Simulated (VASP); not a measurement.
# ZrTiNb: results and run times by method

The system is a crystal of composition ZrTiNb. A run at the r²SCAN level (3 atoms, 6×6×6 k mesh) finished in 32 min in VASP, with 1 MPI rank on an AMD EPYC 7R43 (Zen 3).

Cell: 3 atoms, space group Fmm2, edges of 7.614, 7.446 and 2.912 Å, angles of 82.1°, 75.6° and 22.3°, 19.56 Å³ per atom. Single points with forces and stress, computed with VASP 6.6.1. Settings: a 6×6×6 k mesh; no spin polarisation.
- PBE (plane waves to 500 eV with PAW (Nb_sv, Ti_sv, Zr_sv); also fields on a grid): 99 s with 1 MPI rank on an Intel Xeon Platinum 8488C (Sapphire Rapids); no gap, pressure −1.4 GPa, largest force 0.047 eV/Å
- r²SCAN (plane waves to 550 eV with PAW (Nb_sv, Ti_sv, Zr_sv)): 32 min with 1 MPI rank on an AMD EPYC 7R43 (Zen 3); no gap, pressure −1.6 GPa, largest force 0.042 eV/Å

No cost ratio is given, since the runs differ in hardware and settings. The time of r²SCAN includes a first step with PBE, which took 7.0 min.

Each step of the r²SCAN run was launched with `mpirun -np 1 vasp_std > vasp.out`.

Each time is the wall time of a single run on a shared host, where other jobs can slow it. The results hold for the settings shown, and need not be converged.
